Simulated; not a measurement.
# The cost of calculations on CH10AsBSi

CH10AsBSi (SMILES [BH3-][AsH2+][SiH2]C) has 14 atoms, and is taken here as neutral and with spin multiplicity 3, which need not be its ground state. A run at the PBE0/def2-SVPD level (182 basis functions) needed 73 s, on 2 threads of an Intel Xeon at 2.5 GHz (Skylake/Cascade Lake). Every run below took under five minutes.

Neighbour distances include: Si–As 2.38 Å, B–As 2.10 Å, Si–C 1.88 Å, As–H 1.52 Å. Single point, computed with an electronic-structure code. Settings: def2-SVPD (182 functions); unrestricted. PBE0 took 73 s on 2 threads of an Intel Xeon at 2.5 GHz (Skylake/Cascade Lake). Result: energy −2593.20031 hartree.

Another geometry was used too. Neighbour distances include: Si–As 2.33 Å, B–As 2.06 Å, Si–C 1.90 Å, As–H 1.49 Å. Single point, computed with an electronic-structure code. Settings: def2-SVP (128 functions); unrestricted; no search from other starts. r²SCAN-D4 took 24 s on 2 threads of an Intel Xeon at 2.5 GHz (Skylake/Cascade Lake). Result: energy −2593.59503 hartree.

The PBE0/def2-SVPD run was launched with `dft run input.yaml --threads 2 --pin off --max-ram 4350MiB --events-out events.jsonl --progress --plain --runs-dir runs`.

Each time is the wall time of a single run on a host shared with other jobs, which makes it rough. The program was a development build of December 2026, and later builds may differ in speed. Unless noted, its times include a search for a lower state from other starts. The results hold for the settings shown, and need not be converged.
